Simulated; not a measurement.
# The cost of calculations on CdH4O2Cl2

CdH4O2Cl2 has 9 atoms, and is taken here with a charge of −1 and with spin multiplicity 2. A run at the MP2/def2-SVP level (115 basis functions) needed 2.4 s, on 4 threads of an Arm Neoverse V1. Every run below took under a minute.

Neighbour distances: Cd–Cl 2.36 Å, Cd–O 2.39 Å, O–H 0.96 to 0.97 Å. Single points, computed with an electronic-structure code. Settings: unrestricted; no search from other starts; core potential. Each one ran with 4 threads of an Arm Neoverse V1.

| Method | Basis | Energy (hartree) | Correlation energy (hartree) | Wall time | Notes |
| --- | --- | --- | --- | --- | --- |
| PBE-D4 | def2-TZVPD (248 functions) | −1240.73149 | – | 6.0 s | started from an earlier run |
| r²SCAN-D4 | def2-TZVPD (248 functions) | −1241.18148 | – | 14 s | started from an earlier run |
| PBE0-D4 | def2-TZVPD (248 functions) | −1240.78896 | – | 15 s | started from an earlier run |
| MP2 | def2-SVP (115 functions) | −1238.60250 | −1.05440 | 2.4 s | 12 frozen orbitals |

No ratio to PBE-D4/def2-TZVPD is drawn for r²SCAN-D4/def2-TZVPD, PBE0-D4/def2-TZVPD or MP2/def2-SVP, because of different settings or a start from an earlier run. The highest filled level lies above zero in at least one run, where the extra charge is then held only by the finite basis.

The MP2/def2-SVP run was launched with `dft run in.yaml --threads 4 --pin off --events-out ev --progress --plain --max-ram 3916MiB`.

Times are wall-clock times, each measured once on a shared host, where other jobs can slow it. The program was a development build of December 2026, and later builds may differ in speed. The results hold for the settings shown, and need not be converged.
